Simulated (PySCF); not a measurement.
# Timings for C7H12BF: ωB97X-D and PBE0

C7H12BF (SMILES BC1CCC=CC1(C)F) has 21 atoms, and is taken here as neutral and with spin multiplicity 1. An NMR calculation at the PBE0/pcSseg-1 level (213 basis functions) took 78 s in PySCF, on 1 thread of an Arm Neoverse N1. Every run below took under five minutes.

Neighbour distances include: C–F 1.40 Å, C–C 1.34 to 1.53 Å, B–C 1.55 Å, C–H 1.10 to 1.12 Å. NMR calculations, run with PySCF 2.14.0 (with in-house routines). Settings: pcSseg-1 (213 functions); density fitting. Hardware for each run: 1 thread of an Arm Neoverse N1.
- PBE0 (continuum solvent, dichloromethane): 78 s; mean C shielding 110.8 ppm, mean H shielding 27.80 ppm, HOMO–LUMO gap 6.08 eV
- ωB97X-D: 98 s; mean C shielding 111.5 ppm, mean H shielding 28.07 ppm, HOMO–LUMO gap 9.85 eV

No ratio is drawn from the two times, since the runs differ in settings.

Each time is the wall time of a single run on a host shared with other jobs, which makes it rough. The results hold for the settings shown, and need not be converged.
